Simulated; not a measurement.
# The cost of calculations on C6H4N2O

C6H4N2O (SMILES C#Cc1cnn(C=O)c1) has 13 atoms, and is taken here as neutral and with spin multiplicity 1. A run at the CCSD(T)/def2-SVP level (146 basis functions) finished in 67 s, on 4 threads of an Arm Neoverse N1. Every run below took under five minutes.

Neighbour distances include: C–O 1.20 Å, N–N 1.35 Å, C–N 1.31 to 1.40 Å, C–C 1.21 to 1.44 Å. Single points, run with an electronic-structure code. Hardware for each run: 4 threads of an Arm Neoverse N1.
- MP2 (def2-TZVPP, 335 functions; 9 frozen orbitals): 18 s; energy −414.90444 hartree, correlation energy −1.54092 hartree
- CCSD(T) (def2-SVP, 146 functions; 9 frozen orbitals): 67 s; energy −414.24088 hartree, correlation energy −1.34763 hartree

No cost ratio is given, since the runs differ in settings.

Another geometry was used too. Neighbour distances include: C–O 1.19 Å, N–N 1.35 Å, C–N 1.30 to 1.38 Å, C–C 1.20 to 1.43 Å. Single point, computed with an electronic-structure code. Settings: def2-SVP (146 functions); no search from other starts. r²SCAN-D4 took 3.6 s on 4 threads of an Arm Neoverse N1. Result: energy −415.13797 hartree.

The CCSD(T)/def2-SVP run was launched with `dft run input.yaml --threads 4 --pin off --max-ram 7830MiB --events-out events.jsonl --progress --plain --runs-dir runs`.

Times are wall-clock times, each measured once on a host shared with other jobs, which makes it rough. The times of the program are those of a development build of December 2026. Unless noted, its times include a search for a lower state from other starts. The results hold for the settings shown, and need not be converged.
